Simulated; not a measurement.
# C2H3K: results and run times by method

C2H3K has 6 atoms, and is taken here as neutral and with spin multiplicity 1. A run at the CCSD(T)/def2-TZVPP level (137 basis functions) took 13 s, on 2 threads of an Arm Neoverse V1. Every run below took under a minute.

Neighbour distances: K–C 2.58 to 2.93 Å, C–C 1.35 Å, K–H 2.59 Å, C–H 1.10 to 1.11 Å. Single points, computed with an electronic-structure code. Each one ran with 2 threads of an Arm Neoverse V1.
- PBE0 (def2-TZVPD, 137 functions; also forces): 2.5 s; energy −677.62798 hartree, HOMO–LUMO gap 3.12 eV, dipole 7.89 D
- CCSD(T) (def2-TZVPP, 137 functions; 7 frozen orbitals): 13 s; energy −677.14267 hartree, correlation energy −0.55083 hartree

No cost ratio is given, since the runs differ in settings.

The CCSD(T)/def2-TZVPP run was launched with `dft run input.yaml --threads 2 --pin off --max-ram 4350MiB --events-out events.jsonl --progress --plain --runs-dir runs`.

Times are wall-clock times, each measured once on a shared host, where other jobs can slow it. The program was a development build of December 2026, and later builds may differ in speed. Unless noted, its times include a search for a lower state from other starts. Results belong to these settings; their convergence is not shown here.
